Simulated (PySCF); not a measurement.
# C2H2AgO2 at 4 levels of theory: results, times and hardware

C2H2AgO2 has 7 atoms, and is taken here with a charge of +1 and with spin multiplicity 1. A run at the B3LYP-D3(BJ)/def2-TZVP level (176 basis functions) took 7.0 s in PySCF, on 1 thread of an Arm Neoverse V1. Every run below took under a minute.

Neighbour distances: Ag–O 2.21 Å, C–O 1.20 to 1.22 Å, C–C 1.52 Å, C–H 1.11 Å. Single points, run with PySCF 2.14.0 (with in-house routines). Settings: def2-TZVP (176 functions); density fitting; core potential. Each run used 1 thread of an Arm Neoverse V1.
- BLYP-D3(BJ): 17 s; energy −374.58335 hartree, HOMO–LUMO gap 1.43 eV
- BP86-D3(BJ): 17 s; energy −374.75802 hartree, HOMO–LUMO gap 1.57 eV
- B3LYP-D3(BJ): 7.0 s; energy −374.70793 hartree, HOMO–LUMO gap 3.29 eV
- PBE0-D3(BJ): 6.3 s; energy −374.39143 hartree, HOMO–LUMO gap 3.95 eV

On like hardware and at like settings, PBE0-D3(BJ) took about 0.36 times as long as BLYP-D3(BJ). A ratio under one can come from fewer iterations or a quieter host.

Each time is the wall time of a single run on a shared host, where other jobs can slow it. The results hold for the settings shown, and need not be converged.
